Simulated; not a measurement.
CuI at 4 levels of theory: results, times and hardware

The system is a crystal of composition CuI. A run at the HSE06 level (8 atoms, 4×4×4 k mesh) took 4.8 min, on 4 threads of an Intel Xeon Platinum 8559C (Emerald Rapids). Every run below took under five minutes.

Cell: 8 atoms, space group R3m, edges of 14.171 Å, angles of 17.3°, 27.33 Å³ per atom. Single points with forces, stress and bands on a path, run with an electronic-structure code. Settings: no spin polarisation. Each run used 4 threads of an Intel Xeon Platinum 8559C (Emerald Rapids).

Method  Basis        k mesh  Gap (eV)  Pressure (GPa)  Largest force (eV/Å)  Wall time  Notes
PBE     PAW, 420 eV  8×8×8   1.19      1.1             0.004                 32 s
r²SCAN  PAW, 500 eV  8×8×8   1.69      0.0             0.003                 64 s       also fields on a grid
HSE06   PAW, 420 eV  4×4×4   2.70      1.5             0.013                 4.8 min
PBE0    PAW, 420 eV  4×4×4   3.37      1.4             0.013                 4.8 min

No ratio to PBE is drawn for r²SCAN, HSE06 or PBE0, since the runs differ in settings.

Starting cell: 8 atoms, space group R3m, edges of 14.293 Å, angles of 17.3°, 28.10 Å³ per atom. Relaxation of cell and atoms, run with an electronic-structure code. Settings: plane waves to 500 eV with PAW; a 6×6×6 k mesh; no spin polarisation. r²SCAN took 81 s on 4 threads of an Intel Xeon Platinum 8559C (Emerald Rapids). Result: relaxed volume 27.33 Å³/atom, gap 1.69 eV.

The HSE06 run was launched with:
    dft run input.yaml --threads 4 --pin off --max-ram 5529MiB --backend cpu --events-out ev --progress --plain --runs-dir out

Times are wall-clock times, each measured once on a shared host, where other jobs can slow it. The program was a development build of December 2026, and later builds may differ in speed. Gaps are read on the k mesh, which can miss the band edges. The results hold for the settings shown, and need not be converged.
